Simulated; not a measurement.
SiH6SO3 at 2 levels of theory: results, times and hardware

SiH6SO3 has 11 atoms, and is taken here as neutral and with spin multiplicity 1. A geometry optimisation at the B3LYP-D4/def2-SVP level (108 basis functions) took 39 s, on 4 threads of an Arm Neoverse N1.

Neighbour distances at the start: Si–O 1.65 to 1.67 Å, S–H 1.35 to 1.38 Å, Si–H 1.47 Å, O–H 0.96 to 0.97 Å. No bond of normal length joins SiH4O3 and H2S, which come within 1.87 Å. Geometry optimisation, run with an electronic-structure code. Settings: def2-SVP (108 functions). B3LYP-D4 took 39 s on 4 threads of an Arm Neoverse N1. Result: energy −916.75402 hartree, dipole 3.35 D.

Neighbour distances at the start: Si–O 1.66 to 1.69 Å, S–H 1.36 to 1.37 Å, Si–H 1.45 Å, O–H 0.97 to 0.98 Å. No bond of normal length joins SiH4O3 and H2S, which come within 1.93 Å. Geometry optimisation, run with an electronic-structure code. Settings: def2-SVP (108 functions). PBE-D4 took 48 s on 2 threads of an Intel Xeon Platinum 8259CL (Cascade Lake). Result: energy −916.14801 hartree, dipole 2.09 D.

The B3LYP-D4 run was launched with:
    dft run input.yaml --threads 4 --pin off --max-ram 5120MiB --backend cpu --events-out ev --progress --plain --runs-dir out

Each time is the wall time of a single run on a host shared with other jobs, which makes it rough. The times of the program are those of a development build of December 2026. Unless noted, its times include a search for a lower state from other starts. The results hold for the settings shown, and need not be converged.
